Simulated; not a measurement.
# Timings for C2HBS: r²SCAN, CCSD(T) and more

C2HBS (SMILES C#CB=S) has 5 atoms, and is taken here as neutral and with spin multiplicity 1. A run at the CCSD(T)/def2-TZVPP level (149 basis functions) finished in 5.1 s, on 2 threads of an Arm Neoverse V1. Every run below took under ten seconds.

Neighbour distances: B–S 1.61 Å, C–C 1.21 Å, B–C 1.47 Å, C–H 1.06 Å. Single points, computed with an electronic-structure code. Hardware for each run: 2 threads of an Arm Neoverse V1.
- PBE0 (def2-TZVPD, 166 functions; also forces): 2.8 s; energy −499.59374 hartree, HOMO–LUMO gap 6.06 eV, dipole 2.91 D
- CCSD(T) (def2-TZVPP, 149 functions; 8 frozen orbitals): 5.1 s; energy −499.15707 hartree, correlation energy −0.60418 hartree

No ratio is drawn from the two times, since the runs differ in settings.

Another geometry was used too. Neighbour distances: B–S 1.61 Å, C–C 1.21 Å, B–C 1.47 Å, C–H 1.05 Å. Single point, computed with an electronic-structure code. Settings: def2-SVP (65 functions); no search from other starts. r²SCAN-D4 took 0.81 s on 2 threads of an Arm Neoverse V1. Result: energy −499.52974 hartree.

The CCSD(T)/def2-TZVPP run was launched with `dft run input.yaml --threads 2 --pin off --max-ram 4350MiB --events-out events.jsonl --progress --plain --runs-dir runs`.

Each time is the wall time of a single run on a shared host, where other jobs can slow it. The program was a development build of December 2026, and later builds may differ in speed. Unless noted, its times include a search for a lower state from other starts. The results hold for the settings shown, and need not be converged.
